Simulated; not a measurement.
# V2O6: results and run times by method

V2O6 has 8 atoms, and is taken here with a charge of −1 and with spin multiplicity 2. A run at the RPA@PBE/def2-SVPD level (206 basis functions) finished in 19 s, on 4 threads of an Arm Neoverse V2, building on an earlier run. Every run below took under five minutes.

Neighbour distances: V–V 2.66 Å, V–O 1.62 to 1.91 Å, O–O 1.45 Å. Single points, run with an electronic-structure code. Settings: unrestricted; started from an earlier run. Each run used 4 threads of an Arm Neoverse V2.
- PBE-D4 (def2-TZVPD, 336 functions; no search from other starts; also forces): 19 s; energy −2339.05641 hartree
- r²SCAN-D4 (def2-TZVPD, 336 functions; no search from other starts): 32 s; energy −2339.64966 hartree
- B3LYP-D4 (def2-TZVPD, 336 functions; no search from other starts): 50 s; energy −2339.90108 hartree
- PBE0-D4 (def2-SVP, 146 functions): 17 s; energy −2338.12530 hartree
- MP2 (def2-SVPD, 206 functions; 16 frozen orbitals; no search from other starts): 97 s; energy −2336.23573 hartree, correlation energy −1.84318 hartree
- RPA@PBE (def2-SVPD, 206 functions; 16 frozen orbitals; no search from other starts): 19 s; energy −2337.11773 hartree, correlation energy −2.99470 hartree

No ratio to PBE-D4/def2-TZVPD is drawn for the higher levels, since the runs differ in settings. ⟨S²⟩ of the unrestricted determinant reaches 2.30, against 0.75 for a pure spin state.

The RPA@PBE/def2-SVPD run was launched with `dft run in.yaml --threads 4 --pin off --events-out ev --progress --plain --max-ram 4787MiB`.

Times are wall-clock times, each measured once on a shared host, where other jobs can slow it. The program was a development build of December 2026, and later builds may differ in speed. Unless noted, its times include a search for a lower state from other starts. The results hold for the settings shown, and need not be converged.
